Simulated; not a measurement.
GaAlSiNH3 at 2 levels of theory: results, times and hardware

GaAlSiNH3 has 7 atoms, and is taken here as neutral and with spin multiplicity 1. A run at the CCSD(T)/def2-SVP level (97 basis functions) took 12 s, on 1 thread of an Intel Xeon Platinum 8259CL (Cascade Lake). Every run below took under a minute.

Neighbour distances include: Ga–Si 2.86 Å, Ga–N 2.02 Å, Si–N 1.71 Å, Al–N 1.81 Å. Single points, run with an electronic-structure code. Hardware for each run: 1 thread of an Intel Xeon Platinum 8259CL (Cascade Lake).

Method   Basis                       Energy (hartree)  Correlation energy (hartree)  Wall time  Notes
MP2      def2-TZVPP (205 functions)  −2510.96127       −0.59866                      14 s       20 frozen orbitals
CCSD(T)  def2-SVP (97 functions)     −2510.42106       −0.56087                      12 s       20 frozen orbitals

No ratio is drawn from the two times, since the runs differ in settings.

The CCSD(T)/def2-SVP run was launched with:
    dft run input.yaml --threads 1 --pin off --max-ram 2610MiB --events-out events.jsonl --progress --plain --runs-dir runs

Each time is the wall time of a single run on a host shared with other jobs, which makes it rough. The program was a development build of December 2026, and later builds may differ in speed. Unless noted, its times include a search for a lower state from other starts. The results hold for the settings shown, and need not be converged.
